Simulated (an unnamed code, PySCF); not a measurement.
# The cost of calculations on CH3Cl2OSi

CH3Cl2OSi has 8 atoms, and is taken here with a charge of −1 and with spin multiplicity 1. A run at the PBE-QIDH/cc-pVDZ level (97 basis functions) took 4.0 s in the unnamed code, on 4 threads of an Arm Neoverse V1.

Neighbour distances: Si–Cl 2.06 Å, Si–O 1.62 Å, C–O 1.42 Å, C–H 1.09 Å. Single point with forces, computed with the unnamed code. Settings: cc-pVDZ (97 functions). PBE-QIDH (17 frozen orbitals) took 4.0 s on 4 threads of an Arm Neoverse V1. Result: energy −1324.26418 hartree.

Another geometry was used too. Neighbour distances: Si–Cl 2.30 to 2.39 Å, Si–O 1.67 Å, C–O 1.40 Å, C–H 1.07 to 1.15 Å. The geometry need not be a minimum. NMR calculation, run with PySCF 2.14.0 (with in-house routines). Settings: pcSseg-1 (121 functions); density fitting; PBE0. Result: mean C shielding 133.2 ppm, mean H shielding 27.79 ppm, HOMO–LUMO gap 6.45 eV.

The PBE-QIDH/cc-pVDZ run was launched with `dft run in.yaml --threads 4 --pin off --events-out ev --progress --plain --max-ram 10444MiB`.

Times are wall-clock times, each measured once on a shared host, where other jobs can slow it. The unnamed code was a development build of December 2026, and later builds may differ in speed. Unless noted, its times include a search for a lower state from other starts. Results belong to these settings; their convergence is not shown here.
